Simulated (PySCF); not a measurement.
# C6H11OP: results and run times by method

C6H11OP (SMILES O=P12CCC(CC1)C2) has 19 atoms, and is taken here as neutral and with spin multiplicity 1. An NMR calculation at the PBE0/pcSseg-1 level (198 basis functions) took 33 s in PySCF, on 1 thread of an Arm Neoverse V1. Every run below took under a minute.

Neighbour distances: P–O 1.47 Å, C–P 1.84 Å, C–C 1.53 to 1.54 Å, C–H 1.09 Å. NMR calculations, computed with PySCF 2.14.0 (with in-house routines). Settings: pcSseg-1 (198 functions); density fitting. Each run used 1 thread of an Arm Neoverse V1.
- PBE0 (also field gradients): 33 s; mean C shielding 158.8 ppm, mean H shielding 30.17 ppm, HOMO–LUMO gap 8.17 eV
- WP04: 38 s; mean C shielding 145.3 ppm, mean H shielding 30.48 ppm, HOMO–LUMO gap 7.77 eV

No ratio is drawn from the two times, since the runs differ in settings.

Times are wall-clock times, each measured once on a host shared with other jobs, which makes it rough. The results hold for the settings shown, and need not be converged.
